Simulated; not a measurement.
# What MP2 and CCSD(T) cost for C5H6GaN

C5H6GaN has 13 atoms, and is taken here as neutral and with spin multiplicity 1. A run at the CCSD(T)/def2-SVP level (146 basis functions) took 32 s, on 4 threads of an Arm Neoverse V1. Every run below took under a minute.

Neighbour distances include: Ga–C 2.06 to 2.39 Å, C–N 1.16 Å, C–C 1.22 to 1.46 Å, Ga–H 1.56 Å. Single points, run with an electronic-structure code. Each one ran with 4 threads of an Arm Neoverse V1.

| Method | Basis | Energy (hartree) | Correlation energy (hartree) | Wall time | Notes |
| --- | --- | --- | --- | --- | --- |
| MP2 | def2-TZVPP (318 functions) | −2171.74572 | −1.20787 | 8.7 s | 15 frozen orbitals |
| CCSD(T) | def2-SVP (146 functions) | −2171.10835 | −1.09701 | 32 s | 15 frozen orbitals |

No ratio is drawn from the two times, since the runs differ in settings.

The CCSD(T)/def2-SVP run was launched with `dft run input.yaml --threads 4 --pin off --max-ram 7830MiB --events-out events.jsonl --progress --plain --runs-dir runs`.

Each time is the wall time of a single run on a shared host, where other jobs can slow it. The times of the program are those of a development build of December 2026. Unless noted, its times include a search for a lower state from other starts. Results belong to these settings; their convergence is not shown here.
